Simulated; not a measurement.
How long does r²SCAN take for LaRe2Si2?

The system is a crystal of composition LaRe2Si2. A run at the r²SCAN level (10 atoms, 8×8×4 k mesh) finished in 70 s, on 1 thread of an Arm Neoverse V2. Every run below took under five minutes.

Starting cell: 10 atoms, space group P4/nmm, edges of 4.138, 4.138 and 10.709 Å, angles of 90°, 18.34 Å³ per atom. Relaxation of cell and atoms, computed with an electronic-structure code. Settings: plane waves to 420 eV with PAW; an 8×8×4 k mesh; no spin polarisation. PBE took 3.4 min on 1 thread of an Arm Neoverse V2. Result: relaxed volume 18.35 Å³/atom, no gap.

Another cell: 10 atoms, space group P4/nmm, edges of 4.150, 4.150 and 10.656 Å, angles of 90°, 18.35 Å³ per atom. Single point with forces and stress, run with an electronic-structure code. Settings: plane waves to 500 eV with PAW; an 8×8×4 k mesh; no spin polarisation. r²SCAN took 70 s on 1 thread of an Arm Neoverse V2. Result: no gap, pressure −1.7 GPa, largest force 0.201 eV/Å.

The r²SCAN run was launched with:
    dft run input.yaml --threads 1 --pin off --max-ram 2560MiB --backend cpu --events-out ev --progress --plain --runs-dir out

Each time is the wall time of a single run on a shared host, where other jobs can slow it. The times of the program are those of a development build of December 2026. Results belong to these settings; their convergence is not shown here.
